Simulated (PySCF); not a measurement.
# The cost of calculations on C7H10AsNO

C7H10AsNO (SMILES C=CC(C#N)C(=O)CC[AsH2]) has 20 atoms, and is taken here as neutral and with spin multiplicity 1. An NMR calculation at the PBE0/6-31G* level (178 basis functions) finished in 49 s in PySCF, on 1 thread of an Arm Neoverse V1. Every run below took under a minute.

Neighbour distances include: C–As 2.00 Å, C–O 1.20 Å, C–N 1.14 Å, C–C 1.32 to 1.54 Å. NMR calculations, computed with PySCF 2.14.0 (with in-house routines). Settings: 6-31G* (178 functions); density fitting. Each run used 1 thread of an Arm Neoverse V1.

| Method | Mean C shielding (ppm) | Mean H shielding (ppm) | HOMO–LUMO gap (eV) | Wall time | Notes |
| --- | --- | --- | --- | --- | --- |
| OPBE | 106.1 | 28.58 | 3.47 | 57 s |  |
| PBE0 | 104.0 | 28.65 | 5.70 | 49 s | also field gradients and fields on a grid |

No cost ratio is given, since the runs differ in settings.

Times are wall-clock times, each measured once on a host shared with other jobs, which makes it rough. Results belong to these settings; their convergence is not shown here.
